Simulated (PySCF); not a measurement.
# What PBE and B3LYP cost for C15H15N3Se

C15H15N3Se (SMILES Cn1c(-c2ccc[nH]2)cn(Cc2ccccc2)c1=[Se]) has 34 atoms, and is taken here as neutral and with spin multiplicity 1. An NMR calculation at the B3LYP/pcSseg-1 level (422 basis functions) finished in 11 min in PySCF, on 1 thread of an Intel Xeon Platinum 8259CL (Cascade Lake).

Neighbour distances include: C–Se 1.81 Å, C–N 1.35 to 1.44 Å, C–C 1.37 to 1.51 Å, N–H 1.01 Å. NMR calculations, computed with PySCF 2.14.0 (with in-house routines). Settings: pcSseg-1 (422 functions); density fitting. Each one ran with 1 thread of an Intel Xeon Platinum 8259CL (Cascade Lake).

| Method | Mean C shielding (ppm) | Mean H shielding (ppm) | HOMO–LUMO gap (eV) | Wall time |
| --- | --- | --- | --- | --- |
| PBE | 64.6 | 25.26 | 2.73 | 9.2 min |
| B3LYP | 60.7 | 25.46 | 4.07 | 11 min |
| PBE0 | 66.5 | 25.25 | 4.46 | 5.4 min |

No ratio to PBE is drawn for B3LYP or PBE0, because of possibly different loads on the hosts. A busy host probably lengthened the run of B3LYP.

Times are wall-clock times, each measured once on a host shared with other jobs, which makes it rough. Results belong to these settings; their convergence is not shown here.
